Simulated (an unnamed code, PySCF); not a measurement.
# Timings for H2Br: PBE, CCSD(T) and more

H2Br has 3 atoms, and is taken here with a charge of +1 and with spin multiplicity 1. A run at the CCSD(T)/def2-QZVPP level (149 basis functions) finished in 7.0 s in the unnamed code, on 1 thread of an Arm Neoverse V1.

Neighbour distances: Br–H 1.45 Å. The geometry need not be a minimum. Single points, computed with the unnamed code.

| Method | Basis | Energy (hartree) | Correlation energy (hartree) | HOMO–LUMO gap (eV) | Wall time | Hardware | Notes |
| --- | --- | --- | --- | --- | --- | --- | --- |
| PBE | cc-pVDZ (37 functions) | −2574.56898 | – | 6.77 | 0.51 s | 1 thread, Arm Neoverse V2 |  |
| r²SCAN | cc-pVDZ (37 functions) | −2574.93964 | – | – | 1.1 s | 1 thread, Arm Neoverse V2 |  |
| HF | cc-pVDZ (37 functions) | −2573.19297 | – | 16.32 | 0.36 s | 1 thread, Arm Neoverse V2 | also forces |
| B3LYP | cc-pVDZ (37 functions) | −2574.98714 | – | – | 0.63 s | 1 thread, Arm Neoverse V2 |  |
| PBE0 | cc-pVDZ (37 functions) | −2574.65786 | – | 9.25 | 0.63 s | 1 thread, Arm Neoverse V2 |  |
| ωB97M-V | cc-pVDZ (37 functions) | −2574.80213 | – | 13.73 | 2.6 s | 1 thread, Arm Neoverse V2 |  |
| B2PLYP | cc-pVDZ (37 functions) | −2574.52077 | – | – | 0.84 s | 1 thread, Arm Neoverse V2 | 14 frozen orbitals |
| MP2 | STO-3G (20 functions) | −2569.94157 | −0.02515 | – | 0.12 s | 1 thread, Arm Neoverse V2 | 14 frozen orbitals; scalar-relativistic; also forces |
| RPA@PBE | cc-pVDZ (37 functions) | −2573.41447 | −0.23268 | – | 0.72 s | 1 thread, Arm Neoverse V2 | 14 frozen orbitals |
| MRCISD+Q(2,2) | cc-pVDZ (37 functions) | −2573.34796 | – | – | 1.1 s | 1 thread, Arm Neoverse V2 | frozen core |
| SC-NEVPT2(2,2) | cc-pVDZ (37 functions) | −2573.32605 | – | – | 0.96 s | 1 thread, Arm Neoverse V2 | frozen core |
| CCSD(T) | cc-pVDZ (37 functions) | −2573.34695 | −0.15398 | – | 0.39 s | 1 thread, Arm Neoverse V2 | 14 frozen orbitals |
| CCSD(T) | def2-QZVPP (149 functions) | −2573.49855 | −0.22179 | – | 7.0 s | 1 thread, Arm Neoverse V1 | 14 frozen orbitals |
| BCCD(T) | cc-pVDZ (37 functions) | −2573.34694 | −0.15398 | – | 0.42 s | 1 thread, Arm Neoverse V2 | 14 frozen orbitals |
| CCSDT | cc-pVDZ (37 functions) | −2573.36809 | −0.17512 | – | 96 s | 1 thread, Arm Neoverse V2 | no frozen orbitals; also forces |
| CCSDT(Q) | cc-pVDZ (37 functions) | −2573.34750 | −0.15453 | – | 0.96 s | 1 thread, Arm Neoverse V2 | 14 frozen orbitals |
| CCSDTQ | cc-pVDZ (37 functions) | −2573.34751 | −0.15454 | – | 8.0 s | 1 thread, Arm Neoverse V2 | 14 frozen orbitals |
| full CI | cc-pVDZ (37 functions) | −2573.34752 | – | – | 55 s | 1 thread, Arm Neoverse V2 | 14 frozen orbitals |

At the same numerical settings on the same kind of machine, ωB97M-V/cc-pVDZ took about 2.3 times as long as r²SCAN/cc-pVDZ, MRCISD+Q(2,2)/cc-pVDZ about as long and CCSDTQ/cc-pVDZ about 7.2 times. No ratio to r²SCAN/cc-pVDZ is drawn for the other higher levels, because of different hardware or settings, a very short run or possibly different loads on the hosts. CCSDTQ/cc-pVDZ lies 0.56 millihartree below CCSD(T)/cc-pVDZ.

Neighbour distances: Br–H 1.45 Å. Single points, computed with PySCF 2.14.0 (with in-house routines). Settings: ma-def2-TZVP (64 functions); density fitting. Each run used 1 thread of an Arm Neoverse V1.

| Method | Energy (hartree) | HOMO–LUMO gap (eV) |
| --- | --- | --- |
| PBE-D3(BJ) | −2574.59962 | 6.69 |
| r²SCAN-D3(BJ) | −2574.96979 | 7.33 |
| HF | −2573.22555 | 16.16 |
| B3LYP-D3(BJ) | −2575.01906 | 8.56 |

No ratio to PBE-D3(BJ) is drawn for r²SCAN-D3(BJ) or B3LYP-D3(BJ), because of different settings or a very short run.

The CCSD(T)/def2-QZVPP run was launched with `dft run in.yaml --threads 1 --pin off --events-out ev --progress --plain --max-ram 2393MiB`.

Times are wall-clock times, each measured once on a host shared with other jobs, which makes it rough. The times of the unnamed code are those of a development build of December 2026. Unless noted, its times include a search for a lower state from other starts. Results belong to these settings; their convergence is not shown here.
